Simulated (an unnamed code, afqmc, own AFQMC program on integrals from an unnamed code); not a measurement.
# What PBE and CCSDTQ cost for GeSiH2

GeSiH2 has 4 atoms, and is taken here as neutral and with spin multiplicity 1. A run at the CCSDTQ/cc-pVDZ level (55 basis functions) needed 8.5 s in the unnamed code, on one NVIDIA H100 GPU and 2 threads of an AMD EPYC 7R13 (Zen 3).

Neighbour distances: Ge–Si 2.17 Å, Ge–H 1.85 Å, Si–H 1.49 to 1.62 Å. The geometry need not be a minimum. Single points, run with the unnamed code.

| Method | Basis | Energy (hartree) | Correlation energy (hartree) | Wall time | Hardware | Notes |
| --- | --- | --- | --- | --- | --- | --- |
| PBE | cc-pVDZ (55 functions) | −2367.12813 | – | 1.4 s | 1 thread, AMD EPYC 7R13 (Zen 3) | unrestricted |
| r²SCAN | cc-pVDZ (55 functions) | −2367.54791 | – | 3.2 s | 1 thread, AMD EPYC 7R13 (Zen 3) | unrestricted |
| HF | cc-pVDZ (55 functions) | −2365.33991 | – | 2.0 s | 1 thread, AMD EPYC 7R13 (Zen 3) | unrestricted |
| B3LYP | cc-pVDZ (55 functions) | −2367.65575 | – | 1.8 s | 1 thread, AMD EPYC 7R13 (Zen 3) | unrestricted |
| PBE0 | cc-pVDZ (55 functions) | −2367.20282 | – | 2.1 s | 1 thread, AMD EPYC 7R13 (Zen 3) | unrestricted |
| ωB97M-V | cc-pVDZ (55 functions) | −2367.44397 | – | 7.5 s | 1 thread, AMD EPYC 7R13 (Zen 3) | unrestricted |
| B2PLYP | cc-pVDZ (55 functions) | −2367.04019 | – | 3.5 s | 1 thread, AMD EPYC 7R13 (Zen 3) | 19 frozen orbitals; unrestricted |
| RPA@PBE | cc-pVDZ (55 functions) | −2365.65626 | −0.34794 | 1.8 s | 1 thread, AMD EPYC 7R13 (Zen 3) | 19 frozen orbitals; unrestricted |
| SC-NEVPT2(2,2) | cc-pVDZ (55 functions) | −2365.52306 | – | 2.8 s | 1 thread, Arm Neoverse V1 | frozen core |
| CCSD(T) | cc-pVDZ (55 functions) | −2383.24254 | −0.24638 | 2.5 s | 1 thread, Arm Neoverse V1 | 14 frozen orbitals; unrestricted; no search from other starts; scalar-relativistic |
| CCSDT(Q) | cc-pVTZ (105 functions) | −2365.69004 | −0.26703 | 15 s | 1 × NVIDIA H100 + 2 threads, AMD EPYC 7R13 (Zen 3) | 19 frozen orbitals; unrestricted |
| CCSDTQ | cc-pVDZ (55 functions) | −2365.56593 | −0.22937 | 8.5 s | 1 × NVIDIA H100 + 2 threads, AMD EPYC 7R13 (Zen 3) | 19 frozen orbitals |

No ratio to PBE/cc-pVDZ is drawn for the higher levels, because of different hardware or settings or searches for a lower state. ⟨S²⟩ of the unrestricted determinant reaches 0.42, against 0.00 for a pure spin state. The T1 diagnostic reaches 0.089, so coupled cluster is less dependable here than usual.

The geometry is the same as above. Single points, computed with afqmc (an in-house AFQMC program). Settings: cc-pVDZ (55 functions); unrestricted; 10 correlated electrons; integrals made beforehand.

| Method | Energy (hartree) | Hardware | Notes |
| --- | --- | --- | --- |
| AFQMC/HF | −2365.56455 | 1 thread, Arm Neoverse V1 | phaseless, with the HF trial state; statistical error 1.96 millihartree |
| AFQMC/HF | −2365.56716 | 1 × NVIDIA H100 + 2 threads, AMD EPYC 7R13 (Zen 3) | phaseless, with the HF trial state; statistical error 0.94 millihartree |

Another geometry was used too. Neighbour distances: Ge–Si 2.17 Å, Ge–H 1.85 Å, Si–H 1.21 to 1.62 Å. The geometry need not be a minimum. Single points, run with the unnamed code. Settings: cc-pVDZ (55 functions); unrestricted. Each run used 1 thread of an Arm Neoverse V1.

| Method | Energy (hartree) | Correlation energy (hartree) | Wall time | Notes |
| --- | --- | --- | --- | --- |
| PBE | −2367.08352 | – | 2.1 s |  |
| MP2 | −2365.46684 | −0.16715 | 4.5 s | 19 frozen orbitals; also forces |

No ratio is drawn from the two times, since the runs differ in settings. ⟨S²⟩ of the unrestricted determinant reaches 0.41, against 0.00 for a pure spin state.

The CCSDTQ/cc-pVDZ run was launched with `dft run in.yaml --threads 2 --pin off --events-out ev --progress --plain --max-ram 24576MiB --backend cuda --devices 0, --max-vram 18GiB`.

Times are wall-clock times, each measured once on a shared host, where other jobs can slow it. Other jobs may have used the GPU too. The unnamed code was a development build of December 2026, and later builds may differ in speed. Unless noted, its times include a search for a lower state from other starts. The results hold for the settings shown, and need not be converged.
